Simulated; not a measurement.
# The cost of calculations on C2H5S

C2H5S has 8 atoms, and is taken here as neutral and with spin multiplicity 2. A run at the CCSD(T)/def2-TZVPP level (174 basis functions) took 67 s, on 4 threads of an Arm Neoverse V1. Every run below took under five minutes.

Neighbour distances: C–S 1.85 Å, C–C 1.46 Å, S–H 1.34 Å, C–H 1.08 to 1.09 Å. Single points, run with an electronic-structure code. Settings: unrestricted. Each run used 4 threads of an Arm Neoverse V1.

| Method | Basis | Energy (hartree) | Correlation energy (hartree) | Wall time | Notes |
| --- | --- | --- | --- | --- | --- |
| LDA | def2-TZVPP (174 functions) | −475.24944 | – | 1.0 s |  |
| PBE-D4 | def2-TZVPP (174 functions) | −477.10825 | – | 1.8 s |  |
| B97M-V | def2-TZVPP (174 functions) | −477.28757 | – | 7.0 s |  |
| r²SCAN-D4 | def2-TZVPP (174 functions) | −477.31484 | – | 3.9 s |  |
| HF | STO-3G (24 functions) | −470.83101 | – | 0.10 s |  |
| B3LYP-D4 | def2-TZVPP (174 functions) | −477.42086 | – | 2.4 s |  |
| PBE0-D4 | def2-TZVPP (174 functions) | −477.15510 | – | 2.2 s |  |
| ωB97M-V | def2-TZVPP (174 functions) | −477.31395 | – | 7.5 s |  |
| B2PLYP | def2-TZVPP (174 functions) | −477.18233 | – | 3.4 s | 7 frozen orbitals |
| MP2 | def2-QZVPP (334 functions) | −476.72117 | −0.53565 | 13 s | 7 frozen orbitals |
| RPA@PBE | def2-TZVPP (174 functions) | −477.00858 | −0.87414 | 4.2 s | 7 frozen orbitals |
| CCSD(T) | def2-TZVPP (174 functions) | −476.73630 | −0.56597 | 67 s | 7 frozen orbitals |

No ratio to PBE-D4/def2-TZVPP is drawn for the higher levels, because of different settings or searches for a lower state.

The CCSD(T)/def2-TZVPP run was launched with `dft run in.yaml --threads 4 --pin off --events-out ev --progress --plain --max-ram 9574MiB`.

Each time is the wall time of a single run on a host shared with other jobs, which makes it rough. The program was a development build of December 2026, and later builds may differ in speed. Unless noted, its times include a search for a lower state from other starts. Results belong to these settings; their convergence is not shown here.
